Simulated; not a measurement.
# Yb2OsP6: results and run times by method

The system is a crystal of composition Yb2OsP6. A run at the r²SCAN level (9 atoms, 8×8×8 k mesh) needed 3.6 min, on 1 thread of an Arm Neoverse V1. Every run below took under five minutes.

Cell: 9 atoms, space group Fm-3m, edges of 6.078 Å, angles of 60°, 17.64 Å³ per atom. Single points with forces, stress, bands on a path, DOS, Bader charges and populations, computed with an electronic-structure code. Settings: an 8×8×8 k mesh; no spin polarisation. Hardware for each run: 1 thread of an Arm Neoverse V1.
- PBE (plane waves to 420 eV with PAW; also fields on a grid): 2.3 min; no gap, pressure 0.0 GPa, largest force 0.001 eV/Å
- r²SCAN (plane waves to 500 eV with PAW): 3.6 min; no gap, pressure −1.2 GPa, largest force 0.170 eV/Å

No ratio is drawn from the two times, since the runs differ in settings.

The r²SCAN run was launched with `dft run input.yaml --threads 1 --pin off --max-ram 2048MiB --backend cpu --events-out ev --progress --plain --runs-dir out`.

Times are wall-clock times, each measured once on a shared host, where other jobs can slow it. The times of the program are those of a development build of December 2026. The results hold for the settings shown, and need not be converged.
